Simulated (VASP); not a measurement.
# How long does r²SCAN take for Ni3Hg?

The system is a crystal of composition Ni3Hg. A run at the r²SCAN+U level (4 atoms, 2×2×2 k mesh) needed 1.8 min in VASP, with 1 MPI rank on an Intel Xeon Platinum 8481C (Sapphire Rapids). Every run below took under five minutes.

Cell: 4 atoms, space group Pm-3m, edges of 3.745 Å, angles of 90°, 13.13 Å³ per atom. Single points with populations, computed with VASP 6.6.1. Settings: spin-polarised.
- LDA (plane waves to 600 eV with PAW (Hg, Ni); 6×6×6 mesh): 90 s with 1 MPI rank on an Intel Xeon Platinum 8259CL (Cascade Lake); no gap, pressure −11.6 GPa, net moment 0.00 μB
- revPBE (plane waves to 600 eV with PAW (Hg, Ni); 6×6×6 mesh): 69 s with 1 MPI rank on an Intel Xeon Platinum 8259CL (Cascade Lake); no gap, pressure 5.8 GPa, net moment 0.73 μB
- r²SCAN+U (plane waves to 660 eV with PAW (Hg, Ni); 2×2×2 mesh; U = 2.4 eV on Ni): 1.8 min with 1 MPI rank on an Intel Xeon Platinum 8481C (Sapphire Rapids); no gap, pressure −7.2 GPa, net moment 1.48 μB

No ratio to LDA is drawn for r²SCAN+U, since the runs differ in hardware and settings. The time of r²SCAN+U includes a first step with PBE, which took 33 s.

Each step of the r²SCAN+U run was launched with `mpirun -np 1 vasp_std > vasp.out`.

Times are wall-clock times, each measured once on a host shared with other jobs, which makes it rough. The 2×2×2 mesh is coarse, and a denser one would cost more. Some runs may not have reached the lowest state. The results hold for the settings shown, and need not be converged.
